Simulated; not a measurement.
What r²SCAN and CCSD(T) cost for MgBH2OF

MgBH2OF (SMILES FB[O][MgH]) has 6 atoms, and is taken here as neutral and with spin multiplicity 1. A run at the CCSD(T)/def2-TZVPP level (153 basis functions) took 54 s, on 2 threads of an Intel Xeon at 2.5 GHz (Skylake/Cascade Lake). Every run below took under a minute.

Neighbour distances include: Mg–O 1.80 Å, B–F 1.35 Å, B–O 1.32 Å, Mg–H 1.68 Å. Single points, computed with an electronic-structure code. Each run used 2 threads of an Intel Xeon at 2.5 GHz (Skylake/Cascade Lake).

Method   Basis                       Energy (hartree)  Correlation energy (hartree)  HOMO–LUMO gap (eV)  Dipole (D)  Wall time  Notes
PBE0     def2-TZVPD (170 functions)  −401.10550        –                             7.32                2.34        6.0 s      also forces
CCSD(T)  def2-TZVPP (153 functions)  −400.82457        −0.82427                      –                   –           54 s       4 frozen orbitals

No cost ratio is given, since the runs differ in settings.

Another geometry was used too. Neighbour distances include: Mg–O 1.73 Å, B–F 1.36 Å, B–O 1.30 Å, Mg–H 1.54 Å. Single point, computed with an electronic-structure code. Settings: def2-SVP (70 functions); no search from other starts. r²SCAN-D4 took 1.6 s on 2 threads of an Intel Xeon at 2.5 GHz (Skylake/Cascade Lake). Result: energy −400.97896 hartree.

The CCSD(T)/def2-TZVPP run was launched with:
    dft run input.yaml --threads 2 --pin off --max-ram 4350MiB --events-out events.jsonl --progress --plain --runs-dir runs

Times are wall-clock times, each measured once on a shared host, where other jobs can slow it. The program was a development build of December 2026, and later builds may differ in speed. Unless noted, its times include a search for a lower state from other starts. The results hold for the settings shown, and need not be converged.
